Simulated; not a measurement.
# Timings for C4H3P: HF and r²SCAN

C4H3P (SMILES C#CC#CP) has 8 atoms, and is taken here as neutral and with spin multiplicity 1. A run at the r²SCAN-D4/def2-SVP level (89 basis functions) needed 3.6 s, on 1 thread of an Intel Xeon at 2.5 GHz (Skylake/Cascade Lake). Every run below took under ten seconds.

Neighbour distances: C–P 1.75 Å, C–C 1.21 to 1.36 Å, P–H 1.40 Å, C–H 1.05 Å. Single points, computed with an electronic-structure code. Hardware for each run: 1 thread of an Intel Xeon at 2.5 GHz (Skylake/Cascade Lake).
- r²SCAN-D4 (def2-SVP, 89 functions; no search from other starts): 3.6 s; energy −495.09592 hartree
- HF (STO-3G, 32 functions): 0.51 s; energy −488.10498 hartree

No ratio is drawn from the two times, since the runs differ in settings.

The r²SCAN-D4/def2-SVP run was launched with `dft run input.yaml --threads 1 --pin off --max-ram 2610MiB --events-out events.jsonl --progress --plain --runs-dir runs`.

Times are wall-clock times, each measured once on a host shared with other jobs, which makes it rough. The times of the program are those of a development build of December 2026. Unless noted, its times include a search for a lower state from other starts. The results hold for the settings shown, and need not be converged.
